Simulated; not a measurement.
# Timings for Ba4Te3: PBE, PBE0 and more

Ba4Te3 has 7 atoms, and is taken here as neutral and with spin multiplicity 3, which need not be its ground state. A run at the PBE0-D4/def2-TZVP level (310 basis functions) finished in 3.4 min, on 4 threads of an Arm Neoverse V2. Every run below took under five minutes.

Neighbour distances: Ba–Ba 4.56 to 4.68 Å, Ba–Te 3.24 to 3.33 Å. Single points, run with an electronic-structure code. Settings: def2-TZVP (310 functions); unrestricted; no search from other starts; core potential. Each run used 4 threads of an Arm Neoverse V2.
- PBE-D4 (started from an earlier run): 57 s; energy −906.49900 hartree
- B97M-V (started from an earlier run): 3.1 min; energy −906.42382 hartree
- PBE0-D4: 3.4 min; energy −906.48134 hartree

No ratio to PBE-D4 is drawn for B97M-V or PBE0-D4, because of different settings or a start from an earlier run.

The PBE0-D4 run was launched with `dft run in.yaml --threads 4 --pin off --events-out ev --progress --plain --max-ram 6963MiB`.

Times are wall-clock times, each measured once on a host shared with other jobs, which makes it rough. The program was a development build of December 2026, and later builds may differ in speed. The results hold for the settings shown, and need not be converged.
